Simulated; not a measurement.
# What r²SCAN and CCSD(T) cost for C4H8BN

C4H8BN (SMILES BCC(C)C#N) has 14 atoms, and is taken here as neutral and with spin multiplicity 1. A run at the CCSD(T)/def2-SVP level (124 basis functions) took 36 s, on 2 threads of an Intel Xeon at 2.5 GHz (Skylake/Cascade Lake).

Neighbour distances include: C–N 1.16 Å, C–C 1.47 to 1.55 Å, B–C 1.56 Å, C–H 1.10 to 1.11 Å. Single points, computed with an electronic-structure code. Each one ran with 2 threads of an Intel Xeon at 2.5 GHz (Skylake/Cascade Lake).
- MP2 (def2-TZVPP, 298 functions; 6 frozen orbitals): 24 s; energy −236.28199 hartree, correlation energy −0.95590 hartree
- CCSD(T) (def2-SVP, 124 functions; 6 frozen orbitals): 36 s; energy −235.93902 hartree, correlation energy −0.87509 hartree

No ratio is drawn from the two times, since the runs differ in settings.

Another geometry was used too. Neighbour distances include: C–N 1.14 Å, C–C 1.44 to 1.54 Å, B–C 1.57 Å, C–H 1.09 to 1.10 Å. Single point, computed with an electronic-structure code. Settings: def2-SVP (124 functions); no search from other starts. r²SCAN-D4 took 6.9 s on 2 threads of an Intel Xeon at 2.5 GHz (Skylake/Cascade Lake). Result: energy −236.47113 hartree, HOMO–LUMO gap 5.57 eV.

The CCSD(T)/def2-SVP run was launched with `dft run input.yaml --threads 2 --pin off --max-ram 5220MiB --events-out events.jsonl --progress --plain --runs-dir runs`.

Times are wall-clock times, each measured once on a host shared with other jobs, which makes it rough. The program was a development build of December 2026, and later builds may differ in speed. Unless noted, its times include a search for a lower state from other starts. The results hold for the settings shown, and need not be converged.
